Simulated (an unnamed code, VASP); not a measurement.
# How long does HSE06 take for Zn8S8?

The system is a slab of composition Zn8S8. A run at the HSE06 level (16 atoms, 3×4×1 k mesh) needed 12 s in the unnamed code, on one NVIDIA GB200 GPU and 8 threads of an Arm Neoverse V2.

Starting cell: 16 atoms, edges of 6.243, 6.596 and 19.712 Å, angles of 90°. Relaxation of the atoms, run with the unnamed code. Settings: plane waves to 500 eV with PAW (an earlier set); a 4×4×1 k mesh; no spin polarisation. r²SCAN took 1.8 min on 4 threads of an Intel Xeon 6975P-C (Granite Rapids). Result: gap 3.25 eV.

Another structure of this composition: 16 atoms, edges of 6.208, 3.782 and 23.918 Å, angles of 90°. Single point with forces, populations and analysis of states, computed with the unnamed code. Settings: plane waves to 420 eV with PAW; a 3×4×1 k mesh; no spin polarisation. HSE06 took 12 s on one NVIDIA GB200 GPU and 8 threads of an Arm Neoverse V2. Result: gap 3.50 eV, largest force 0.176 eV/Å.

Another structure of this composition, at the start: 16 atoms, edges of 3.782, 6.209 and 25.917 Å, angles of 90°. Relaxation of the atoms, run with VASP 6.6.1. Settings: plane waves to 520 eV with PAW (S, Zn); a 7×5×1 k mesh; no spin polarisation; PBEsol. Result: gap 2.23 eV.

The HSE06 run was launched with `dft run in.yaml --threads 8 --pin off --max-ram 118750MiB --runs-dir r --events-out ev --progress --plain --backend cuda --devices 0, --max-vram 170GiB`.

Each time is the wall time of a single run on a shared host, where other jobs can slow it. Other jobs may have used the GPU too. The times of the unnamed code are those of a development build of December 2026. Gaps lie between the cell's highest filled and lowest empty level on the k mesh. The results hold for the settings shown, and need not be converged.
